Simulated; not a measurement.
# The cost of calculations on C5H6O2

C5H6O2 (SMILES O=C(O)C=C1CC1) has 13 atoms, and is taken here as neutral and with spin multiplicity 1. A run at the CCSD(T)/def2-SVP level (128 basis functions) took 23 s, on 2 threads of an Intel Xeon at 2.7 GHz. Every run below took under a minute.

Neighbour distances: C–O 1.21 to 1.35 Å, C–C 1.33 to 1.53 Å, O–H 0.97 Å, C–H 1.09 to 1.10 Å. Single points, computed with an electronic-structure code. Hardware for each run: 2 threads of an Intel Xeon at 2.7 GHz.

| Method | Basis | Energy (hartree) | Correlation energy (hartree) | Wall time | Notes |
| --- | --- | --- | --- | --- | --- |
| MP2 | def2-TZVPP (301 functions) | −343.90934 | −1.26106 | 9.3 s | 7 frozen orbitals |
| CCSD(T) | def2-SVP (128 functions) | −343.35608 | −1.10237 | 23 s | 7 frozen orbitals |

No cost ratio is given, since the runs differ in settings.

Another geometry was used too. Neighbour distances: C–O 1.21 to 1.35 Å, C–C 1.32 to 1.52 Å, O–H 0.97 Å, C–H 1.08 Å. Single point, computed with an electronic-structure code. Settings: def2-SVP (128 functions); no search from other starts. r²SCAN-D4 took 3.3 s on 2 threads of an Intel Xeon at 2.7 GHz. Result: energy −344.10107 hartree.

The CCSD(T)/def2-SVP run was launched with `dft run input.yaml --threads 2 --pin off --max-ram 4350MiB --events-out events.jsonl --progress --plain --runs-dir runs`.

Times are wall-clock times, each measured once on a host shared with other jobs, which makes it rough. The program was a development build of December 2026, and later builds may differ in speed. Unless noted, its times include a search for a lower state from other starts. Results belong to these settings; their convergence is not shown here.
